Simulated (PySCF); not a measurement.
The cost of calculations on C4H7F3OSi2

C4H7F3OSi2 has 17 atoms, and is taken here as neutral and with spin multiplicity 1. An NMR calculation at the PBE0/pcSseg-1 level (219 basis functions) needed 98 s in PySCF, on 1 thread of an Arm Neoverse N1. Every run below took under five minutes.

Neighbour distances include: Si–Si 2.61 Å, Si–C 1.89 to 1.94 Å, C–F 1.32 to 1.34 Å, C–O 1.21 Å. NMR calculations, computed with PySCF 2.14.0 (with in-house routines). Settings: pcSseg-1 (219 functions); density fitting. Each run used 1 thread of an Arm Neoverse N1.

Method   Mean C shielding (ppm)  Mean H shielding (ppm)  HOMO–LUMO gap (eV)  Wall time  Notes
PBE0     98.8                    27.83                   6.69                98 s       also field gradients and fields on a grid
ωB97X-D  98.9                    28.03                   10.45               1.7 min

No ratio is drawn from the two times, since the runs differ in settings.

Each time is the wall time of a single run on a shared host, where other jobs can slow it. The results hold for the settings shown, and need not be converged.
